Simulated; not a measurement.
# The cost of calculations on K16IBr15

The system is a periodic cell of composition K16IBr15. A run at the HSE06 level (64 atoms, 1×1×1 k mesh) finished in 34 s, on one NVIDIA GB300 GPU and 8 threads of an Arm Neoverse V2. Every run below took under a minute.

Cell: 64 atoms, edges of 13.165 Å, angles of 90°, 35.65 Å³ per atom. Single point with forces, populations and analysis of states, run with an electronic-structure code. Settings: plane waves to 420 eV with PAW; a 1×1×1 k mesh; no spin polarisation. HSE06 took 34 s on one NVIDIA GB300 GPU and 8 threads of an Arm Neoverse V2. Result: gap 5.29 eV, largest force 0.008 eV/Å.

Starting cell: 64 atoms, space group P1, edges of 13.154 Å, angles of 90°, 35.56 Å³ per atom. Relaxation of the atoms and part of the cell, run with an electronic-structure code. Further output: populations. Settings: plane waves to 420 eV with PAW; a 1×1×1 shifted k mesh; no spin polarisation; symmetry off. PBEsol took 8.6 s on one NVIDIA GB300 GPU and 8 threads of an Arm Neoverse V2. Result: relaxed volume 35.65 Å³/atom, gap 4.50 eV.

The HSE06 run was launched with `dft run in.yaml --threads 8 --pin off --max-ram 118750MiB --runs-dir r --events-out ev --progress --plain --backend cuda --devices 0,`.

Each time is the wall time of a single run on a shared host, where other jobs can slow it. Other jobs may have used the GPU too. The times of the program are those of a development build of December 2026. Gaps are read on the k mesh, which can miss the band edges. Results belong to these settings; their convergence is not shown here.
